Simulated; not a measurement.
How long does CCSD(T) take for C5H8NOP?

C5H8NOP (SMILES CP(N)c1ccoc1) has 16 atoms, and is taken here as neutral and with spin multiplicity 1. A run at the CCSD(T)/def2-SVP level (156 basis functions) took 51 s, on 4 threads of an Arm Neoverse V1.

Neighbour distances include: P–N 1.73 Å, C–P 1.83 to 1.87 Å, C–O 1.36 to 1.37 Å, C–C 1.37 to 1.45 Å. Single points, run with an electronic-structure code. Each run used 4 threads of an Arm Neoverse V1.

Method   Basis                       Energy (hartree)  Correlation energy (hartree)  Wall time  Notes
MP2      def2-TZVPP (371 functions)  −665.56925        −1.40903                      14 s       12 frozen orbitals
CCSD(T)  def2-SVP (156 functions)    −664.90929        −1.24234                      51 s       12 frozen orbitals

No ratio is drawn from the two times, since the runs differ in settings.

Another geometry was used too. Neighbour distances include: P–N 1.70 Å, C–P 1.82 to 1.87 Å, C–O 1.34 Å, C–C 1.36 to 1.42 Å. Single point, computed with an electronic-structure code. Settings: def2-SVP (156 functions); no search from other starts. r²SCAN-D4 took 2.5 s on 4 threads of an Arm Neoverse V1. Result: energy −666.10245 hartree.

The CCSD(T)/def2-SVP run was launched with:
    dft run input.yaml --threads 4 --pin off --max-ram 7830MiB --events-out events.jsonl --progress --plain --runs-dir runs

Each time is the wall time of a single run on a host shared with other jobs, which makes it rough. The times of the program are those of a development build of December 2026. Unless noted, its times include a search for a lower state from other starts. Results belong to these settings; their convergence is not shown here.
